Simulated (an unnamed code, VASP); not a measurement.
# What PBE and r²SCAN cost for CH12O5

The system is a disordered cell of composition CH12O5. A run at the r²SCAN-D3(BJ) level (18 atoms, 1×1×1 k mesh) took 43 s in VASP, with 1 MPI rank on an Intel Xeon 6975P-C (Granite Rapids).

Starting cell: 18 atoms, edges of 5.718 Å, angles of 90°, 10.39 Å³ per atom. Relaxation of the atoms, computed with the unnamed code. Further output: fields on a grid. Settings: plane waves to 420 eV with PAW; a 1×1×1 k mesh; no spin polarisation; PBE-D3(BJ). Result: gap 4.66 eV.

A busy host probably lengthened the run of PBE-D3(BJ).

Another structure of this composition: 18 atoms, edges of 5.309 Å, angles of 90°, 8.31 Å³ per atom. Single point with forces and stress, run with VASP 6.6.1. Settings: plane waves to 520 eV with PAW (C, H, O); a 1×1×1 k mesh; no spin polarisation. r²SCAN-D3(BJ) took 43 s with 1 MPI rank on an Intel Xeon 6975P-C (Granite Rapids). Result: pressure 0.0 GPa, largest force 2.250 eV/Å.

The forces show that the atoms are well away from equilibrium. The time of r²SCAN-D3(BJ) includes a first step with PBE, which took 9.0 s.

Each step of the r²SCAN-D3(BJ) run was launched with `mpirun -np 1 vasp_gam > vasp.out`.

Times are wall-clock times, each measured once on a shared host, where other jobs can slow it. The unnamed code was a development build of December 2026. Gaps lie between the cell's highest filled and lowest empty level on the k mesh. The 1×1×1 mesh is coarse, and a denser one would cost more. The results hold for the settings shown, and need not be converged.
